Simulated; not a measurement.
# Ti23O48: results and run times by method

The system is a supercell of composition Ti23O48 with a charge of +1 per cell. A run at the r²SCAN level (71 atoms, 1×1×1 shifted k mesh) finished in 46 s, on one NVIDIA H100 GPU and 4 threads of an AMD EPYC 7R13 (Zen 3). Every run below took under a minute.

Cell: 71 atoms, edges of 9.183, 9.183 and 8.817 Å, angles of 90°, 10.47 Å³ per atom. Single point with forces, populations, fields on a grid and analysis of states, computed with an electronic-structure code. Settings: plane waves to 500 eV with PAW; a 1×1×1 shifted k mesh; spin-polarised; symmetry off. r²SCAN took 46 s on one NVIDIA H100 GPU and 4 threads of an AMD EPYC 7R13 (Zen 3). Result: gap 0.06 eV, largest force 0.426 eV/Å, net moment 3.00 μB.

Starting cell: 71 atoms, edges of 9.183, 9.183 and 8.817 Å, angles of 90°, 10.47 Å³ per atom. Its atoms' positions may differ from those above. Relaxation of the atoms, run with an electronic-structure code. Further output: populations. Settings: plane waves to 420 eV with PAW; a 1×1×1 shifted k mesh; spin-polarised; symmetry off. PBEsol took 48 s on one NVIDIA H100 GPU and 4 threads of an AMD EPYC 7R13 (Zen 3). Result: gap 0.05 eV, net moment 3.00 μB.

The r²SCAN run was launched with `dft run in.yaml --threads 4 --pin off --max-ram 61750MiB --runs-dir r --events-out ev --progress --plain --backend cuda --devices 0, --max-vram 37GiB`.

Times are wall-clock times, each measured once on a host shared with other jobs, which makes it rough. Other jobs may have used the GPU too. The program was a development build of December 2026, and later builds may differ in speed. With spin, its times can include a search for a lower state. Gaps lie between the cell's highest filled and lowest empty level on the k mesh. The 1×1×1 mesh is coarse, and a denser one would cost more. The results hold for the settings shown, and need not be converged.
